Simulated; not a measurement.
# What PBE and CCSD(T) cost for C3H3S

C3H3S has 7 atoms, and is taken here with a charge of +1 and with spin multiplicity 1. A run at the CCSD(T)/def2-TZVPP level (177 basis functions) needed 34 s, on 2 threads of an Arm Neoverse V1. Every run below took under a minute.

Neighbour distances: C–S 1.80 to 1.94 Å, C–C 1.34 to 1.37 Å, S–H 1.36 Å, C–H 1.09 Å. Single points, run with an electronic-structure code. Settings: def2-TZVPP (177 functions). Each one ran with 2 threads of an Arm Neoverse V1.
- PBE-D4: 2.1 s; energy −513.57933 hartree
- r²SCAN-D4: 3.4 s; energy −513.79529 hartree
- B3LYP-D4: 2.4 s; energy −513.91939 hartree
- PBE0-D4: 2.5 s; energy −513.61141 hartree, HOMO–LUMO gap 3.64 eV
- ωB97M-V: 7.5 s; energy −513.82209 hartree
- CCSD(T) (8 frozen orbitals): 34 s; energy −513.15899 hartree, correlation energy −0.67277 hartree

On like hardware and at like settings, r²SCAN-D4 took about 1.6 times as long as PBE-D4, ωB97M-V about 3.6 times and CCSD(T) about 16 times.

The CCSD(T) run was launched with `dft run in.yaml --threads 2 --pin off --events-out ev --progress --plain --max-ram 4352MiB`.

Times are wall-clock times, each measured once on a shared host, where other jobs can slow it. The program was a development build of December 2026, and later builds may differ in speed. Unless noted, its times include a search for a lower state from other starts. The results hold for the settings shown, and need not be converged.
